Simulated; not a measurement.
# What PBEsol and HSE06 cost for SiC

The system is a periodic cell of composition SiC. A run at the HSE06 level (96 atoms, 1×1×1 shifted k mesh) took 4.7 min, on 7 threads of an Arm Neoverse V2. Every run below took under five minutes.

Cell: 96 atoms, space group P1, edges of 9.059, 10.460 and 9.885 Å, angles of 90°, 9.76 Å³ per atom. Single points with forces, populations and analysis of states, run with an electronic-structure code. Settings: a 1×1×1 shifted k mesh; no spin polarisation; symmetry off. Each one ran with 7 threads of an Arm Neoverse V2.

| Method | Basis | Gap (eV) | Largest force (eV/Å) | Wall time | Notes |
| --- | --- | --- | --- | --- | --- |
| PBEsol | PAW, 420 eV | 1.69 | 11.831 | 27 s | also stress |
| r²SCAN | PAW, 500 eV | 2.10 | 12.102 | 52 s |  |
| HSE06 | PAW, 420 eV | – | 12.246 | 4.7 min |  |

No ratio to PBEsol is drawn for r²SCAN or HSE06, since the runs differ in settings. At one k point in this cell, the results of HSE06 may be off. The forces show that the atoms are well away from equilibrium.

Times are wall-clock times, each measured once on a host shared with other jobs, which makes it rough. The times of the program are those of a development build of December 2026. Gaps are read on the k mesh, which can miss the band edges. Results belong to these settings; their convergence is not shown here.
